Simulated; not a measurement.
# AlBSiH5 at 2 levels of theory: results, times and hardware

AlBSiH5 (SMILES [BH][SiH+][AlH3-]) has 8 atoms, and is taken here as neutral and with spin multiplicity 2. A run at the r²SCAN-D4/def2-SVP level (75 basis functions) finished in 2.4 s, on 1 thread of an Intel Xeon 6975P-C (Granite Rapids). Every run below took under ten seconds.

Neighbour distances include: Al–Si 2.55 Å, B–Si 1.83 Å, Si–H 1.47 Å, Al–H 1.58 Å. Single points, run with an electronic-structure code. Settings: unrestricted. Hardware for each run: 1 thread of an Intel Xeon 6975P-C (Granite Rapids).

| Method | Basis | Energy (hartree) | Wall time | Notes |
| --- | --- | --- | --- | --- |
| r²SCAN-D4 | def2-SVP (75 functions) | −559.34632 | 2.4 s | no search from other starts |
| HF | STO-3G (28 functions) | −551.69962 | 0.24 s |  |

No ratio is drawn from the two times, since the runs differ in settings.

The r²SCAN-D4/def2-SVP run was launched with `dft run input.yaml --threads 1 --pin off --max-ram 2610MiB --events-out events.jsonl --progress --plain --runs-dir runs`.

Times are wall-clock times, each measured once on a host shared with other jobs, which makes it rough. The program was a development build of December 2026, and later builds may differ in speed. Unless noted, its times include a search for a lower state from other starts. Results belong to these settings; their convergence is not shown here.
